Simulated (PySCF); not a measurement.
# Timings for C5H6F2: BLYP, B3LYP and more

C5H6F2 (SMILES FCCC1=C(F)C1) has 13 atoms, and is taken here as neutral and with spin multiplicity 1. An NMR calculation at the B3LYP/pcSseg-1 level (149 basis functions) finished in 13 s in PySCF, on 1 thread of an Arm Neoverse V1. Every run below took under a minute.

Neighbour distances: C–F 1.31 to 1.37 Å, C–C 1.29 to 1.55 Å, C–H 1.10 Å. NMR calculations, computed with PySCF 2.14.0 (with in-house routines). Settings: pcSseg-1 (149 functions); density fitting. Each run used 1 thread of an Arm Neoverse V1.
- BLYP: 19 s; mean C shielding 102.5 ppm, mean H shielding 28.33 ppm, HOMO–LUMO gap 5.37 eV
- KT3: 21 s; mean C shielding 113.9 ppm, mean H shielding 28.32 ppm, HOMO–LUMO gap 5.48 eV
- B3LYP: 13 s; mean C shielding 107.3 ppm, mean H shielding 28.39 ppm, HOMO–LUMO gap 7.17 eV
- B97-2: 13 s; mean C shielding 113.9 ppm, mean H shielding 28.40 ppm, HOMO–LUMO gap 7.34 eV
- WP04: 13 s; mean C shielding 100.1 ppm, mean H shielding 28.64 ppm, HOMO–LUMO gap 6.67 eV

At the same numerical settings on the same kind of machine, B3LYP took about 0.69 times as long as BLYP. A ratio under one can come from fewer iterations or a quieter host.

Each time is the wall time of a single run on a host shared with other jobs, which makes it rough. The results hold for the settings shown, and need not be converged.
